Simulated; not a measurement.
# How long does r²SCAN take for KSrI3?

The system is a crystal of composition KSrI3. A run at the r²SCAN level (10 atoms, 6×6×2 k mesh) needed 2.5 min, on 2 threads of an Arm Neoverse N1. Every run below took under five minutes.

Cell: 10 atoms, space group Cmcm, edges of 4.747, 8.113 and 12.053 Å, angles of 90°, 90° and 107°, 44.39 Å³ per atom. Single points with forces, stress, Bader charges and fields on a grid, run with an electronic-structure code. Settings: plane waves to 500 eV with PAW; a 6×6×2 k mesh; no spin polarisation. Hardware for each run: 2 threads of an Arm Neoverse N1.
- PBE: 2.0 min; gap 3.79 eV, pressure 0.3 GPa, largest force 0.027 eV/Å
- r²SCAN: 2.5 min; gap 4.27 eV, pressure −0.1 GPa, largest force 0.021 eV/Å

No cost ratio is given, since the runs differ in settings. From PBE to r²SCAN the gap goes from 3.79 to 4.27 eV.

Starting cell: 10 atoms, space group Cmcm, edges of 7.979, 7.979 and 11.853 Å, angles of 90°, 90° and 146°, 42.21 Å³ per atom. Relaxation of cell and atoms, run with an electronic-structure code. Further output: fields on a grid. Settings: plane waves to 500 eV with PAW; a 6×6×2 k mesh; no spin polarisation. r²SCAN+rVV10 took 4.3 min on 4 threads of an Arm Neoverse V1. Result: relaxed volume 42.66 Å³/atom, gap 4.14 eV.

The r²SCAN run was launched with `dft run input.yaml --threads 2 --pin off --max-ram 4096MiB --backend cpu --events-out ev --progress --plain --runs-dir out`.

Each time is the wall time of a single run on a shared host, where other jobs can slow it. The times of the program are those of a development build of December 2026. Gaps are read on the k mesh, which can miss the band edges. The results hold for the settings shown, and need not be converged.
